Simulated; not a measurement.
Timings for CaCd2Se3: PBE and r²SCAN

The system is a crystal of composition CaCd2Se3. A run at the r²SCAN level (6 atoms, 8×8×8 k mesh) needed 31 s, on 2 threads of an Arm Neoverse V2. Every run below took under a minute.

Cell: 6 atoms, space group I4/mmm, edges of 9.086 Å, angles of 154°, 154° and 37.2°, 24.07 Å³ per atom. Single points with forces, stress and bands on a path, run with an electronic-structure code. Settings: an 8×8×8 k mesh; no spin polarisation. Each run used 2 threads of an Arm Neoverse V2.

Method  Basis        Gap (eV)  Pressure (GPa)  Largest force (eV/Å)  Wall time
PBE     PAW, 420 eV  0.31      1.3             0.036                 15 s
r²SCAN  PAW, 500 eV  0.90      0.0             0.002                 31 s

No ratio is drawn from the two times, since the runs differ in settings.

The r²SCAN run was launched with:
    dft run input.yaml --threads 2 --pin off --max-ram 3686MiB --backend cpu --events-out ev --progress --plain --runs-dir out

Each time is the wall time of a single run on a shared host, where other jobs can slow it. The program was a development build of December 2026, and later builds may differ in speed. Gaps are read on the k mesh, which can miss the band edges. Results belong to these settings; their convergence is not shown here.
